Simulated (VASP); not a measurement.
# LiPtSe2 at 3 levels of theory: results, times and hardware

The system is a crystal of composition LiPtSe2. A run at the r²SCAN level (8 atoms, 12×12×4 k mesh) took 15 min in VASP, with 1 MPI rank on an Intel Xeon 6975P-C (Granite Rapids).

Cell: 8 atoms, space group P6_3/mmc, edges of 3.845, 3.845 and 12.456 Å, angles of 90°, 90° and 120°, 19.93 Å³ per atom. Single points with forces and stress, run with VASP 6.6.1. Settings: plane waves to 520 eV with PAW (Li_sv, Pt, Se); a 12×12×4 k mesh; no spin polarisation. Hardware for each run: 1 MPI rank on an Intel Xeon 6975P-C (Granite Rapids).

| Method | Gap (eV) | Largest force (eV/Å) | Wall time |
| --- | --- | --- | --- |
| PBE | none | 0.002 | 2.9 min |
| PBEsol | none | 0.355 | 3.5 min |
| r²SCAN | none | 0.086 | 15 min |

At the same numerical settings on the same kind of machine, r²SCAN took about 5.3 times as long as PBE. The time of r²SCAN includes a first step with PBE, which took 2.5 min.

Each step of the r²SCAN run was launched with `mpirun -np 1 vasp_std > vasp.out`.

Each time is the wall time of a single run on a shared host, where other jobs can slow it. The results hold for the settings shown, and need not be converged.
